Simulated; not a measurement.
Timings for Pt3PdSe8: PBE and r²SCAN

The system is a crystal of composition Pt3PdSe8. A run at the r²SCAN level (12 atoms, 6×6×6 k mesh) finished in 3.7 min, on 4 threads of an Intel Xeon Platinum 8375C (Ice Lake). Every run below took under five minutes.

Cell: 12 atoms, space group P2/m, edges of 6.267, 7.501 and 6.497 Å, angles of 90°, 90.4° and 90°, 25.45 Å³ per atom. Single points with forces and stress, computed with an electronic-structure code. Settings: no spin polarisation. Each run used 4 threads of an Intel Xeon Platinum 8375C (Ice Lake).

Method  Basis        k mesh  Gap (eV)  Pressure (GPa)  Largest force (eV/Å)  Wall time  Notes
PBE     PAW, 420 eV  4×2×4   0.44      0.0             0.017                 9.5 s
r²SCAN  PAW, 500 eV  6×6×6   0.62      −2.1            0.127                 3.7 min    also bands on a path, DOS, populations and fields on a grid

No cost ratio is given, since the runs differ in settings.

The r²SCAN run was launched with:
    dft run input.yaml --threads 4 --pin off --max-ram 8192MiB --backend cpu --events-out ev --progress --plain --runs-dir out

Each time is the wall time of a single run on a shared host, where other jobs can slow it. The times of the program are those of a development build of December 2026. Gaps are read on the k mesh, which can miss the band edges. Results belong to these settings; their convergence is not shown here.
